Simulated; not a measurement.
# Timings for C3H2ClFN2: r²SCAN, CCSD(T) and more

C3H2ClFN2 (SMILES Fc1c[nH]nc1Cl) has 9 atoms, and is taken here as neutral and with spin multiplicity 1. A run at the CCSD(T)/def2-SVP level (112 basis functions) needed 14 s, on 2 threads of an Arm Neoverse V2. Every run below took under a minute.

Neighbour distances include: C–Cl 1.71 Å, C–F 1.32 Å, N–N 1.34 Å, C–N 1.33 to 1.36 Å. Single points, computed with an electronic-structure code. Each one ran with 2 threads of an Arm Neoverse V2.
- MP2 (def2-TZVPP, 256 functions; 11 frozen orbitals): 7.2 s; energy −783.99282 hartree, correlation energy −1.30582 hartree
- CCSD(T) (def2-SVP, 112 functions; 11 frozen orbitals): 14 s; energy −783.24195 hartree, correlation energy −1.09530 hartree

No cost ratio is given, since the runs differ in settings.

Another geometry was used too. Neighbour distances include: C–Cl 1.70 Å, C–F 1.33 Å, N–N 1.33 Å, C–N 1.32 to 1.35 Å. Single point, run with an electronic-structure code. Settings: def2-SVP (112 functions); no search from other starts. r²SCAN-D4 took 1.9 s on 2 threads of an Arm Neoverse V2. Result: energy −784.44692 hartree, HOMO–LUMO gap 5.51 eV.

The CCSD(T)/def2-SVP run was launched with `dft run input.yaml --threads 2 --pin off --max-ram 5220MiB --events-out events.jsonl --progress --plain --runs-dir runs`.

Times are wall-clock times, each measured once on a shared host, where other jobs can slow it. The times of the program are those of a development build of December 2026. Unless noted, its times include a search for a lower state from other starts. Results belong to these settings; their convergence is not shown here.
